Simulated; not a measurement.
# What HF and r²SCAN cost for CHGeLiO

CHGeLiO has 5 atoms, and is taken here as neutral and with spin multiplicity 1. A run at the r²SCAN-D4/def2-SVP level (74 basis functions) took 5.4 s, on 1 thread of an AMD EPYC (Zen 3). Every run below took under ten seconds.

Neighbour distances include: Ge–O 1.78 Å, Ge–C 1.91 Å, C–O 1.62 Å, Li–O 1.78 Å. Single points, run with an electronic-structure code. Each run used 1 thread of an AMD EPYC (Zen 3).
- r²SCAN-D4 (def2-SVP, 74 functions; no search from other starts): 5.4 s; energy −2197.97440 hartree
- HF (STO-3G, 34 functions): 0.87 s; energy −2170.85513 hartree

No ratio is drawn from the two times, since the runs differ in settings.

The r²SCAN-D4/def2-SVP run was launched with `dft run input.yaml --threads 1 --pin off --max-ram 2610MiB --events-out events.jsonl --progress --plain --runs-dir runs`.

Times are wall-clock times, each measured once on a host shared with other jobs, which makes it rough. The program was a development build of December 2026, and later builds may differ in speed. Unless noted, its times include a search for a lower state from other starts. Results belong to these settings; their convergence is not shown here.
